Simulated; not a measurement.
# TaSi7: results and run times by method

TaSi7 has 8 atoms, and is taken here as neutral and with spin multiplicity 4, which need not be its ground state. A run at the CCSD(T)/def2-SVP level (158 basis functions) finished in 3.1 min, on 4 threads of an Arm Neoverse V1, building on an earlier run. Every run below took under five minutes.

Neighbour distances: Ta–Si 2.46 to 2.67 Å, Si–Si 2.32 to 2.68 Å. Single points, run with an electronic-structure code. Settings: unrestricted; no search from other starts; core potential; started from an earlier run. Hardware for each run: 4 threads of an Arm Neoverse V1.

| Method | Basis | Energy (hartree) | Correlation energy (hartree) | Wall time | Notes |
| --- | --- | --- | --- | --- | --- |
| BLYP-D4 | def2-TZVP (299 functions) | −2083.43765 | – | 19 s |  |
| PBE-D4 | def2-TZVP (299 functions) | −2082.50246 | – | 16 s |  |
| B97M-V | def2-TZVP (299 functions) | −2082.93487 | – | 87 s |  |
| r²SCAN-D4 | def2-TZVP (299 functions) | −2083.28973 | – | 50 s |  |
| PBE0-D4 | def2-TZVP (299 functions) | −2082.59796 | – | 52 s |  |
| MP2 | def2-TZVP (299 functions) | −2079.88945 | −1.15302 | 2.1 min | 35 frozen orbitals |
| CCSD(T) | def2-SVP (158 functions) | −2079.04112 | −1.02752 | 3.1 min | 35 frozen orbitals |

No ratio to PBE-D4/def2-TZVP is drawn for the higher levels, because of different settings or a start from an earlier run. ⟨S²⟩ of the unrestricted determinant reaches 4.36, against 3.75 for a pure spin state. The T1 diagnostic reaches 0.063, so coupled cluster is less dependable here than usual.

The CCSD(T)/def2-SVP run was launched with `dft run in.yaml --threads 4 --pin off --events-out ev --progress --plain --max-ram 6963MiB`.

Each time is the wall time of a single run on a shared host, where other jobs can slow it. The times of the program are those of a development build of December 2026. Results belong to these settings; their convergence is not shown here.
